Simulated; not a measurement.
# The cost of calculations on BaMg3S4

The system is a crystal of composition BaMg3S4. A run at the r²SCAN level (8 atoms, 4×4×4 k mesh) finished in 4.3 s, on 2 threads of an Intel Xeon 6975P-C (Granite Rapids).

Cell: 8 atoms, space group Pm-3m, edges of 5.670 Å, angles of 90°, 22.78 Å³ per atom. Single points with forces, stress and bands on a path, run with an electronic-structure code. Settings: a 4×4×4 k mesh; no spin polarisation. Hardware for each run: 2 threads of an Intel Xeon 6975P-C (Granite Rapids).

| Method | Basis | Gap (eV) | Pressure (GPa) | Wall time |
| --- | --- | --- | --- | --- |
| PBE | PAW, 420 eV | 1.14 | 0.5 | 2.1 s |
| r²SCAN | PAW, 500 eV | 1.84 | 0.0 | 4.3 s |

No cost ratio is given, since the runs differ in settings.

The r²SCAN run was launched with `dft run input.yaml --threads 2 --pin off --max-ram 3686MiB --backend cpu --events-out ev --progress --plain --runs-dir out`.

Each time is the wall time of a single run on a shared host, where other jobs can slow it. The times of the program are those of a development build of December 2026. Gaps are read on the k mesh, which can miss the band edges. The results hold for the settings shown, and need not be converged.
